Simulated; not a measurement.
# AlSiH3OBrCl: results and run times by method

AlSiH3OBrCl (SMILES [SiH3][O][Al]([Cl])[Br]) has 8 atoms, and is taken here as neutral and with spin multiplicity 1. A run at the CCSD(T)/def2-TZVPP level (247 basis functions) needed 50 s, on 4 threads of an AMD EPYC 9R45 (Zen 5). Every run below took under a minute.

Neighbour distances include: Al–Br 2.23 Å, Al–Cl 2.07 Å, Si–O 1.63 Å, Al–O 1.66 Å. Single points, run with an electronic-structure code. Each one ran with 4 threads of an AMD EPYC 9R45 (Zen 5).

| Method | Basis | Energy (hartree) | Correlation energy (hartree) | HOMO–LUMO gap (eV) | Dipole (D) | Wall time | Notes |
| --- | --- | --- | --- | --- | --- | --- | --- |
| BLYP-D4 | def2-TZVPP (247 functions) | −3643.63601 | – | 5.29 | – | 0.85 s |  |
| revPBE-D4 | def2-TZVPP (247 functions) | −3643.17440 | – | 5.46 | – | 0.85 s |  |
| B97M-V | def2-TZVPP (247 functions) | −3642.87891 | – | 6.03 | – | 2.9 s |  |
| r²SCAN-D4 | def2-TZVPP (247 functions) | −3643.48421 | – | 6.14 | 0.83 | 1.8 s | also forces |
| HSE06-D4 | def2-TZVPP (247 functions) | −3642.83126 | – | 6.80 | – | 1.6 s |  |
| PBE0-D4 | def2-TZVPP (247 functions) | −3642.85089 | – | 7.57 | – | 1.4 s |  |
| r²SCAN0-D4 | def2-TZVPP (247 functions) | −3643.46308 | – | 8.04 | – | 2.1 s |  |
| B2PLYP | def2-TZVPP (247 functions) | −3642.82227 | – | – | – | 2.1 s | 25 frozen orbitals |
| MP2 | x2c-TZVPPall (247 functions) | −3675.13082 | −0.88850 | – | – | 1.6 s | 25 frozen orbitals |
| RPA@PBE | def2-TZVPP (247 functions) | −3641.06437 | −1.42299 | – | – | 1.8 s | 25 frozen orbitals |
| CCSD(T) | def2-TZVPP (247 functions) | −3640.66951 | −0.95963 | – | – | 50 s | 25 frozen orbitals |

With matching settings and hardware, B2PLYP/def2-TZVPP took about 0.75 times as long as B97M-V/def2-TZVPP, RPA@PBE/def2-TZVPP about 0.63 times and CCSD(T)/def2-TZVPP about 18 times. A ratio under one can come from fewer iterations or a quieter host. No ratio to B97M-V/def2-TZVPP is drawn for MP2/x2c-TZVPPall, since the runs differ in settings.

The CCSD(T)/def2-TZVPP run was launched with `dft run in.yaml --threads 4 --pin off --events-out ev --progress --plain --max-ram 10444MiB`.

Each time is the wall time of a single run on a shared host, where other jobs can slow it. The times of the program are those of a development build of December 2026. Unless noted, its times include a search for a lower state from other starts. Results belong to these settings; their convergence is not shown here.
